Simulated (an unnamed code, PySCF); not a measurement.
# What r²SCAN and CCSD(T) cost for C4H8ClFSi

C4H8ClFSi (SMILES C[Si](F)(Cl)C1CC1) has 15 atoms, and is taken here as neutral and with spin multiplicity 1. A run at the CCSD(T)/def2-SVP level (146 basis functions) finished in 26 s in the unnamed code, on 4 threads of an Arm Neoverse V1.

Neighbour distances include: Si–Cl 2.07 Å, Si–F 1.63 Å, Si–C 1.84 to 1.85 Å, C–C 1.49 to 1.51 Å. Single points, computed with the unnamed code. Each one ran with 4 threads of an Arm Neoverse V1.

| Method | Basis | Energy (hartree) | Correlation energy (hartree) | Wall time | Notes |
| --- | --- | --- | --- | --- | --- |
| MP2 | def2-TZVPP (351 functions) | −1005.48729 | −1.23785 | 8.7 s | 15 frozen orbitals |
| CCSD(T) | def2-SVP (146 functions) | −1004.74853 | −1.06288 | 26 s | 15 frozen orbitals |

No cost ratio is given, since the runs differ in settings.

Another geometry was used too. Neighbour distances include: Si–Cl 2.02 Å, Si–F 1.62 Å, Si–C 1.88 to 1.89 Å, C–C 1.49 to 1.51 Å. NMR calculation with field gradients and fields on a grid, computed with PySCF 2.14.0 (with in-house routines). Settings: pcSseg-1 (173 functions); density fitting; PBE0. Result: mean C shielding 183.1 ppm, mean H shielding 31.31 ppm, HOMO–LUMO gap 9.18 eV.

Neighbour distances include: Si–Cl 2.02 Å, Si–F 1.62 Å, Si–C 1.88 to 1.89 Å, C–C 1.49 to 1.51 Å. Single point, run with the unnamed code. Settings: def2-SVP (146 functions); no search from other starts. r²SCAN-D4 took 2.0 s on 4 threads of an Arm Neoverse V1. Result: energy −1006.26644 hartree.

The CCSD(T)/def2-SVP run was launched with `dft run input.yaml --threads 4 --pin off --max-ram 7830MiB --events-out events.jsonl --progress --plain --runs-dir runs`.

Times are wall-clock times, each measured once on a host shared with other jobs, which makes it rough. The unnamed code was a development build of December 2026, and later builds may differ in speed. Unless noted, its times include a search for a lower state from other starts. Results belong to these settings; their convergence is not shown here.
